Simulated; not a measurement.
# How long does CCSD(T) take for TiN4H8?

TiN4H8 has 13 atoms, and is taken here with a charge of +1 and with spin multiplicity 2. A run at the CCSD(T)/def2-TZVPP level (300 basis functions) finished in 51 s, on one NVIDIA H100 GPU and 2 threads of an AMD EPYC 7R13 (Zen 3).

Neighbour distances: Ti–N 1.89 Å, N–H 1.01 Å. Single points, computed with an electronic-structure code. Settings: unrestricted. Each run used one NVIDIA H100 GPU and 2 threads of an AMD EPYC 7R13 (Zen 3).

| Method | Basis | Energy (hartree) | Correlation energy (hartree) | Wall time | Notes |
| --- | --- | --- | --- | --- | --- |
| PBE-D4 | def2-TZVPP (300 functions) | −1072.75883 | – | 9.5 s |  |
| r²SCAN-D4 | def2-TZVPP (300 functions) | −1073.07999 | – | 25 s |  |
| B3LYP-D4 | def2-TZVPP (300 functions) | −1073.25359 | – | 25 s |  |
| PBE0-D4 | def2-TZVPP (300 functions) | −1072.75165 | – | 20 s |  |
| ωB97M-V | def2-TZVPP (300 functions) | −1073.03365 | – | 23 s |  |
| B2PLYP | def2-TZVPP (300 functions) | −1072.86647 | – | 32 s | 9 frozen orbitals |
| MP2 | def2-QZVPP (561 functions) | −1072.16834 | −1.35650 | 43 s | 9 frozen orbitals |
| CCSD(T) | def2-TZVPP (300 functions) | −1072.14671 | −1.36061 | 51 s | 9 frozen orbitals |

No ratio to PBE-D4/def2-TZVPP is drawn for the higher levels, because of different settings or searches for a lower state. A busy host probably lengthened several of these runs.

The CCSD(T)/def2-TZVPP run was launched with `dft run in.yaml --threads 2 --pin off --events-out ev --progress --plain --max-ram 22528MiB --backend cuda --devices 0, --max-vram 18GiB`.

Each time is the wall time of a single run on a shared host, where other jobs can slow it. Other jobs may have used the GPU too. The program was a development build of December 2026, and later builds may differ in speed. Unless noted, its times include a search for a lower state from other starts. The results hold for the settings shown, and need not be converged.
